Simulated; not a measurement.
Timings for CH6BSi: r²SCAN, CCSD(T) and more

CH6BSi (SMILES CB[SiH2]) has 9 atoms, and is taken here as neutral and with spin multiplicity 2. A run at the CCSD(T)/def2-SVP level (76 basis functions) finished in 7.5 s, on 1 thread of an Arm Neoverse V1. Every run below took under ten seconds.

Neighbour distances include: B–Si 1.95 Å, B–C 1.57 Å, Si–H 1.49 Å, C–H 1.10 to 1.11 Å. Single points, run with an electronic-structure code. Settings: unrestricted. Each one ran with 1 thread of an Arm Neoverse V1.

Method   Basis                       Energy (hartree)  Correlation energy (hartree)  Dipole (D)  Wall time  Notes
PBE0     def2-TZVPD (171 functions)  −355.81235        –                             0.44        9.3 s      also forces
MP2      def2-TZVPP (188 functions)  −355.34627        −0.38936                      –           5.1 s      7 frozen orbitals
CCSD(T)  def2-SVP (76 functions)     −355.16465        −0.37859                      –           7.5 s      7 frozen orbitals

No ratio to PBE0/def2-TZVPD is drawn for MP2/def2-TZVPP or CCSD(T)/def2-SVP, since the runs differ in settings.

Another geometry was used too. Neighbour distances include: B–Si 1.88 Å, B–C 1.60 Å, Si–H 1.47 Å, C–H 1.09 Å. Single point, computed with an electronic-structure code. Settings: def2-SVP (76 functions); unrestricted; no search from other starts. r²SCAN-D4 took 3.3 s on 1 thread of an Arm Neoverse V1. Result: energy −355.77857 hartree.

The CCSD(T)/def2-SVP run was launched with:
    dft run input.yaml --threads 1 --pin off --max-ram 2610MiB --events-out events.jsonl --progress --plain --runs-dir runs

Each time is the wall time of a single run on a shared host, where other jobs can slow it. The program was a development build of December 2026, and later builds may differ in speed. Unless noted, its times include a search for a lower state from other starts. The results hold for the settings shown, and need not be converged.
